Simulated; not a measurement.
# Li3SbS4: results and run times by method

The system is a crystal of composition Li3SbS4. A relaxation of cell and atoms at the r²SCAN+rVV10 level (8 atoms, 4×4×4 k mesh) finished in 15 s, on 4 threads of an Arm Neoverse V1.

Starting cell: 8 atoms, space group Pm-3m, edges of 5.141 Å, angles of 90°, 16.98 Å³ per atom. Relaxation of cell and atoms, run with an electronic-structure code. Further output: fields on a grid. Settings: plane waves to 500 eV with PAW; a 4×4×4 k mesh; no spin polarisation. r²SCAN+rVV10 took 15 s on 4 threads of an Arm Neoverse V1. Result: relaxed volume 17.15 Å³/atom, no gap.

Starting cell: 8 atoms, space group P1, edges of 5.115, 5.148 and 5.213 Å, angles of 88.5°, 88.7° and 89.9°, 17.15 Å³ per atom. Relaxation of cell and atoms, computed with an electronic-structure code. Settings: plane waves to 420 eV with PAW; a 4×4×4 k mesh; no spin polarisation. PBEsol took 42 s on 4 threads of an Arm Neoverse V1. Result: relaxed volume 17.47 Å³/atom, no gap.

The r²SCAN+rVV10 run was launched with `dft run input.yaml --threads 4 --pin off --max-ram 4608MiB --backend cpu --events-out ev --progress --plain --runs-dir out`.

Times are wall-clock times, each measured once on a shared host, where other jobs can slow it. The program was a development build of December 2026, and later builds may differ in speed. Results belong to these settings; their convergence is not shown here.
